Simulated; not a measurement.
# How long does r²SCAN take for CH4O2Se?

CH4O2Se (SMILES O=[SeH]CO) has 8 atoms, and is taken here as neutral and with spin multiplicity 1. A run at the r²SCAN-D4/def2-SVP level (94 basis functions) needed 1.6 s, on 2 threads of an Arm Neoverse V1. Every run below took under ten seconds.

Neighbour distances include: Se–O 1.60 Å, C–Se 2.03 Å, C–O 1.37 Å, Se–H 1.53 Å. Single points, computed with an electronic-structure code. Each run used 2 threads of an Arm Neoverse V1.
- r²SCAN-D4 (def2-SVP, 94 functions; no search from other starts): 1.6 s; energy −2591.87498 hartree
- HF (STO-3G, 37 functions): 0.18 s; energy −2560.74540 hartree

No ratio is drawn from the two times, since the runs differ in settings.

The r²SCAN-D4/def2-SVP run was launched with `dft run input.yaml --threads 2 --pin off --max-ram 4350MiB --events-out events.jsonl --progress --plain --runs-dir runs`.

Times are wall-clock times, each measured once on a shared host, where other jobs can slow it. The times of the program are those of a development build of December 2026. Unless noted, its times include a search for a lower state from other starts. The results hold for the settings shown, and need not be converged.
